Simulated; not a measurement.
# Timings for Hf3TiN3: PBE and r²SCAN

The system is a crystal of composition Hf3TiN3. A run at the r²SCAN level (7 atoms, 8×8×8 k mesh) needed 71 s, on 1 thread of an Arm Neoverse V2. Every run below took under five minutes.

Cell: 7 atoms, space group P4/mmm, edges of 4.454, 4.454 and 4.534 Å, angles of 90°, 12.85 Å³ per atom. Single points with forces and stress, computed with an electronic-structure code. Settings: no spin polarisation. Hardware for each run: 1 thread of an Arm Neoverse V2.
- PBE (plane waves to 420 eV with PAW; 6×6×6 mesh): 16 s; no gap, pressure 0.0 GPa
- r²SCAN (plane waves to 500 eV with PAW; 8×8×8 mesh): 71 s; no gap, pressure −3.2 GPa

No cost ratio is given, since the runs differ in settings.

The r²SCAN run was launched with `dft run input.yaml --threads 1 --pin off --max-ram 2560MiB --backend cpu --events-out ev --progress --plain --runs-dir out`.

Each time is the wall time of a single run on a shared host, where other jobs can slow it. The program was a development build of December 2026, and later builds may differ in speed. The results hold for the settings shown, and need not be converged.
